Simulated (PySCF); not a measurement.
What PBE0 and HSE06 cost for C3H7O2P

C3H7O2P (SMILES COC(=O)PC) has 13 atoms, and is taken here as neutral and with spin multiplicity 1. An NMR calculation at the HSE06/pcSseg-1 level (144 basis functions) took 23 s in PySCF, on 1 thread of an AMD EPYC 7B13 (Zen 3). Every run below took under a minute.

Neighbour distances: C–P 1.85 Å, C–O 1.20 to 1.42 Å, P–H 1.40 Å, C–H 1.09 Å. NMR calculations, run with PySCF 2.14.0 (with in-house routines). Settings: pcSseg-1 (144 functions); density fitting. Each one ran with 1 thread of an AMD EPYC 7B13 (Zen 3).

Method  Mean C shielding (ppm)  Mean H shielding (ppm)  HOMO–LUMO gap (eV)  Wall time  Notes
HSE06   104.0                   28.86                   6.15                23 s
PBE0    104.9                   28.86                   6.94                18 s       also field gradients and fields on a grid

No ratio is drawn from the two times, since the runs differ in settings.

Each time is the wall time of a single run on a host shared with other jobs, which makes it rough. The results hold for the settings shown, and need not be converged.
